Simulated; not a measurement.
# What PBEsol and PBE0 cost for BSi2H6O2F

BSi2H6O2F has 12 atoms, and is taken here with a charge of −1 and with spin multiplicity 2. A run at the PBE0/def2-mTZVPP level (175 basis functions) needed 11 s, on 4 threads of an Intel Xeon Platinum 8259CL (Cascade Lake).

Neighbour distances: Si–O 1.67 to 1.74 Å, B–F 1.34 Å, B–O 1.30 to 1.33 Å, Si–H 1.39 to 1.60 Å. The geometry need not be a minimum. Single point, computed with an electronic-structure code. Settings: def2-mTZVPP (175 functions); unrestricted. PBE0 took 11 s on 4 threads of an Intel Xeon Platinum 8259CL (Cascade Lake). Result: energy −857.48952 hartree.

Another geometry was used too. Neighbour distances: Si–O 1.67 to 1.69 Å, B–F 1.46 Å, B–O 1.28 to 1.33 Å, Si–H 1.40 to 1.55 Å. The geometry need not be a minimum. Single point, computed with an electronic-structure code. Settings: aug-cc-pVTZ (422 functions); unrestricted. PBEsol-D3(BJ) took 3.8 min on 4 threads of an Intel Xeon Platinum 8259CL (Cascade Lake). Result: energy −855.45971 hartree.

The PBE0/def2-mTZVPP run was launched with `dft run in.yaml --threads 4 --pin off --events-out ev --progress --plain --max-ram 11315MiB`.

Times are wall-clock times, each measured once on a host shared with other jobs, which makes it rough. The times of the program are those of a development build of December 2026. Unless noted, its times include a search for a lower state from other starts. Results belong to these settings; their convergence is not shown here.
